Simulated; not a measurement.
# Al3Cl at 11 levels of theory: results, times and hardware

Al3Cl has 4 atoms, and is taken here as neutral and with spin multiplicity 3, which need not be its ground state. A run at the CCSD(T)/def2-TZVPP level (168 basis functions) took 14 s, on 4 threads of an Arm Neoverse V2, building on an earlier run.

Neighbour distances: Al–Cl 2.13 Å, Al–Al 2.54 to 2.77 Å. Single points, computed with an electronic-structure code. Settings: unrestricted; no search from other starts. Hardware for each run: 4 threads of an Arm Neoverse V2.

| Method | Basis | Energy (hartree) | Correlation energy (hartree) | Wall time | Notes |
| --- | --- | --- | --- | --- | --- |
| BLYP-D4 | def2-TZVP (148 functions) | −1187.56337 | – | 1.6 s | started from an earlier run |
| PBE-D4 | def2-TZVP (148 functions) | −1186.96039 | – | 1.7 s | started from an earlier run |
| r²SCAN-D4 | def2-TZVP (148 functions) | −1187.42869 | – | 4.5 s | started from an earlier run |
| HF | STO-3G (36 functions) | −1171.48600 | – | 0.25 s |  |
| B3LYP-D4 | def2-TZVP (148 functions) | −1187.61802 | – | 2.6 s | started from an earlier run |
| PBE0-D4 | def2-TZVP (148 functions) | −1187.05443 | – | 2.9 s | started from an earlier run |
| r²SCAN0-D4 | def2-TZVP (148 functions) | −1187.40948 | – | 6.5 s | started from an earlier run |
| B2PLYP | def2-TZVP (148 functions) | −1187.05159 | – | 4.1 s | 20 frozen orbitals; started from an earlier run |
| MP2 | def2-TZVP (148 functions) | −1185.65603 | −0.35528 | 2.1 s | 20 frozen orbitals; started from an earlier run |
| RPA@PBE | def2-TZVP (148 functions) | −1185.91286 | −0.65850 | 2.6 s | 20 frozen orbitals; started from an earlier run |
| CCSD(T) | def2-TZVPP (168 functions) | −1185.73237 | −0.43132 | 14 s | 20 frozen orbitals; started from an earlier run |

No ratio to PBE-D4/def2-TZVP is drawn for the higher levels, because of different settings or a start from an earlier run. ⟨S²⟩ of the unrestricted determinant reaches 2.20, against 2.00 for a pure spin state.

The CCSD(T)/def2-TZVPP run was launched with `dft run in.yaml --threads 4 --pin off --events-out ev --progress --plain --max-ram 3916MiB`.

Each time is the wall time of a single run on a shared host, where other jobs can slow it. The program was a development build of December 2026, and later builds may differ in speed. Results belong to these settings; their convergence is not shown here.
